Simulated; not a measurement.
How long does CCSD(T) take for MgSiH2F?

MgSiH2F has 5 atoms, and is taken here with a charge of +1 and with spin multiplicity 1. A run at the CCSD(T)/def2-TZVPP level (133 basis functions) finished in 14 s, on 2 threads of an Arm Neoverse V1. Every run below took under a minute.

Neighbour distances: Mg–Si 2.68 Å, Mg–F 1.72 Å, Si–H 1.49 Å. Single points, run with an electronic-structure code. Settings: def2-TZVPP (133 functions). Hardware for each run: 2 threads of an Arm Neoverse V1.

Method     Energy (hartree)  Correlation energy (hartree)  HOMO–LUMO gap (eV)  Wall time  Notes
PBE-D4     −590.03510        –                             –                   1.0 s
r²SCAN-D4  −590.30737        –                             –                   2.3 s
B3LYP-D4   −590.45605        –                             –                   1.4 s
PBE0-D4    −590.08107        –                             4.43                1.3 s
ωB97M-V    −590.34715        –                             –                   4.9 s
CCSD(T)    −589.55386        −0.58110                      –                   14 s       7 frozen orbitals

With matching settings and hardware, r²SCAN-D4 took about 2.3 times as long as PBE-D4, ωB97M-V about 4.9 times and CCSD(T) about 14 times.

The CCSD(T) run was launched with:
    dft run in.yaml --threads 2 --pin off --events-out ev --progress --plain --max-ram 4352MiB

Times are wall-clock times, each measured once on a shared host, where other jobs can slow it. The times of the program are those of a development build of December 2026. Unless noted, its times include a search for a lower state from other starts. The results hold for the settings shown, and need not be converged.
